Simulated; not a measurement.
Ti19O36Cl4: results and run times by method

The system is a slab of composition Ti19O36Cl4. A run at the HSE06-D3(BJ) level (59 atoms, 3×2×1 k mesh) took 46 s, on one NVIDIA H100 GPU and 4 threads of an AMD EPYC 7R13 (Zen 3). Every run below took under a minute.

Cell: 59 atoms, edges of 6.497, 8.877 and 24.527 Å, angles of 90°. Single points, computed with an electronic-structure code. Settings: a 3×2×1 k mesh; no spin polarisation. Each one ran with one NVIDIA H100 GPU and 4 threads of an AMD EPYC 7R13 (Zen 3).

Method        Basis        Gap (eV)  Largest force (eV/Å)  Wall time  Notes
PBE-D3(BJ)    PAW, 420 eV  1.53      3.120                 4.0 s      also forces
RPBE          PAW, 420 eV  1.56      3.272                 3.8 s      also forces
r²SCAN+rVV10  PAW, 500 eV  1.78      3.383                 18 s       also forces
HSE06-D3(BJ)  PAW, 420 eV  2.81      –                     46 s

No ratio to PBE-D3(BJ) is drawn for r²SCAN+rVV10 or HSE06-D3(BJ), since the runs differ in settings. The gap is 1.28 eV wider with HSE06-D3(BJ) than with PBE-D3(BJ). The forces show that the atoms are well away from equilibrium.

Times are wall-clock times, each measured once on a host shared with other jobs, which makes it rough. Other jobs may have used the GPU too. The program was a development build of December 2026, and later builds may differ in speed. Gaps lie between the cell's highest filled and lowest empty level on the k mesh. Results belong to these settings; their convergence is not shown here.
